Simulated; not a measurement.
# What PBE and B3LYP cost for C24H8ClMnN16

C24H8ClMnN16 has 50 atoms, and is taken here as neutral and with spin multiplicity 3, which need not be its ground state. A run at the B3LYP-D4/def2-SVP level (649 basis functions) finished in 16 s, on one NVIDIA H100 GPU and 2 threads of an AMD EPYC 7R13 (Zen 3), building on an earlier run. Every run below took under a minute.

Neighbour distances include: Mn–Cl 2.15 Å, Mn–N 1.95 to 1.98 Å, C–N 1.32 to 1.39 Å, C–C 1.41 to 1.46 Å. Single points, run with an electronic-structure code. Settings: unrestricted; no search from other starts; density fitting. Hardware for each run: one NVIDIA H100 GPU and 2 threads of an AMD EPYC 7R13 (Zen 3).

| Method | Basis | Energy (hartree) | Wall time | Notes |
| --- | --- | --- | --- | --- |
| BLYP-D4 | def2-SVP (649 functions) | −3404.91167 | 13 s | started from an earlier run |
| PBE-D4 | def2-SVP (649 functions) | −3402.83207 | 13 s | started from an earlier run |
| r²SCAN-D4 | def2-SVP (649 functions) | −3404.18852 | 17 s | started from an earlier run |
| HF | 6-31G (416 functions) | −3393.02676 | 12 s |  |
| B3LYP-D4 | def2-SVP (649 functions) | −3405.29777 | 16 s | started from an earlier run |
| PBE0-D4 | def2-SVP (649 functions) | −3402.83856 | 21 s | started from an earlier run |

No ratio to PBE-D4/def2-SVP is drawn for r²SCAN-D4/def2-SVP, B3LYP-D4/def2-SVP or PBE0-D4/def2-SVP, because of a start from an earlier run. ⟨S²⟩ of the unrestricted determinant reaches 6.87, against 2.00 for a pure spin state.

The B3LYP-D4/def2-SVP run was launched with `dft run in.yaml --threads 2 --pin off --events-out ev --progress --plain --max-ram 22528MiB --backend cuda --devices 0, --max-vram 18GiB`.

Times are wall-clock times, each measured once on a host shared with other jobs, which makes it rough. Other jobs may have used the GPU too. The times of the program are those of a development build of December 2026. The results hold for the settings shown, and need not be converged.
